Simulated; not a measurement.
# SiN2H5Cl: results and run times by method

SiN2H5Cl (SMILES N[SiH](N)Cl) has 9 atoms, and is taken here as neutral and with spin multiplicity 3, which need not be its ground state. A run at the PBE0/def2-TZVPD level (208 basis functions) needed 30 s, on 1 thread of an Arm Neoverse V1. Every run below took under a minute.

Neighbour distances: Si–Cl 2.09 Å, Si–N 1.71 Å, Si–H 1.49 Å, N–H 1.01 Å. Single point, run with an electronic-structure code. Settings: def2-TZVPD (208 functions); unrestricted. PBE0 took 30 s on 1 thread of an Arm Neoverse V1. Result: energy −861.77322 hartree.

Another geometry was used too. Neighbour distances: Si–Cl 2.03 Å, Si–N 1.72 Å, Si–H 1.46 Å, N–H 1.01 Å. Single point, run with an electronic-structure code. Settings: def2-SVP (89 functions); unrestricted; no search from other starts. r²SCAN-D4 took 6.6 s on 1 thread of an Arm Neoverse V1. Result: energy −861.62921 hartree.

The PBE0/def2-TZVPD run was launched with `dft run input.yaml --threads 1 --pin off --max-ram 2610MiB --events-out events.jsonl --progress --plain --runs-dir runs`.

Times are wall-clock times, each measured once on a shared host, where other jobs can slow it. The program was a development build of December 2026, and later builds may differ in speed. Unless noted, its times include a search for a lower state from other starts. The results hold for the settings shown, and need not be converged.
